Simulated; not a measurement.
P5: results and run times by method

P5 has 5 atoms, and is taken here with a charge of +1 and with spin multiplicity 5, which need not be its ground state. A run at the CCSD(T)/def2-TZVPP level (210 basis functions) took 1.9 min, on 4 threads of an Arm Neoverse V2, building on an earlier run. Every run below took under five minutes.

Neighbour distances: P–P 2.21 to 2.40 Å. Single points, computed with an electronic-structure code. Settings: unrestricted; no search from other starts. Each run used 4 threads of an Arm Neoverse V2.

Method     Basis                       Energy (hartree)  Correlation energy (hartree)  Wall time  Notes
LDA        def2-TZVP (185 functions)   −1700.20109       –                             1.2 s      started from an earlier run
PBE-D4     def2-TZVP (185 functions)   −1705.71606       –                             2.3 s      started from an earlier run
r²SCAN-D4  def2-TZVP (185 functions)   −1706.34604       –                             6.5 s      started from an earlier run
HF         STO-3G (45 functions)       −1684.36281       –                             0.25 s
PBE0-D4    def2-TZVP (185 functions)   −1705.83662       –                             4.3 s      started from an earlier run
PBE-QIDH   def2-TZVP (185 functions)   −1705.37449       –                             7.5 s      25 frozen orbitals; started from an earlier run
MP2        def2-TZVP (185 functions)   −1704.05805       −0.63238                      3.2 s      25 frozen orbitals; started from an earlier run
CCSD(T)    def2-TZVPP (210 functions)  −1704.16335       −0.73734                      1.9 min    25 frozen orbitals; started from an earlier run

No ratio to PBE-D4/def2-TZVP is drawn for the higher levels, because of different settings or a start from an earlier run. ⟨S²⟩ of the unrestricted determinant reaches 6.40, against 6.00 for a pure spin state.

The CCSD(T)/def2-TZVPP run was launched with:
    dft run in.yaml --threads 4 --pin off --events-out ev --progress --plain --max-ram 8704MiB

Times are wall-clock times, each measured once on a host shared with other jobs, which makes it rough. The program was a development build of December 2026, and later builds may differ in speed. The results hold for the settings shown, and need not be converged.
